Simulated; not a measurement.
# What r²SCAN and HSE06 cost for VSi95C96

The system is a supercell of composition VSi95C96. A run at the HSE06 level (192 atoms, 1×1×1 shifted k mesh) took 3.2 min, on one NVIDIA H100 GPU and 11 threads of an AMD EPYC 7R13 (Zen 3). Every run below took under five minutes.

Cell: 192 atoms, edges of 12.312, 15.994 and 10.076 Å, angles of 90°, 10.33 Å³ per atom. Single points with forces, populations and analysis of states, computed with an electronic-structure code. Settings: a 1×1×1 shifted k mesh; spin-polarised; symmetry off. Each run used one NVIDIA H100 GPU and 11 threads of an AMD EPYC 7R13 (Zen 3).

| Method | Basis | Gap (eV) | Largest force (eV/Å) | Net moment (μB) | Wall time |
| --- | --- | --- | --- | --- | --- |
| r²SCAN | PAW, 500 eV | 0.62 | 0.314 | 1.00 | 19 s |
| HSE06 | PAW, 420 eV | – | 0.240 | – | 3.2 min |

No ratio is drawn from the two times, since the runs differ in settings. At one k point in this cell, the results of HSE06 may be off.

The HSE06 run was launched with `dft run in.yaml --threads 11 --pin off --max-ram 112100MiB --runs-dir r --events-out ev --progress --plain --backend cuda --devices 0, --max-vram 75GiB`.

Times are wall-clock times, each measured once on a shared host, where other jobs can slow it. Other jobs may have used the GPU too. The times of the program are those of a development build of December 2026. With spin, its times can include a search for a lower state. Gaps lie between the cell's highest filled and lowest empty level on the k mesh. The results hold for the settings shown, and need not be converged.
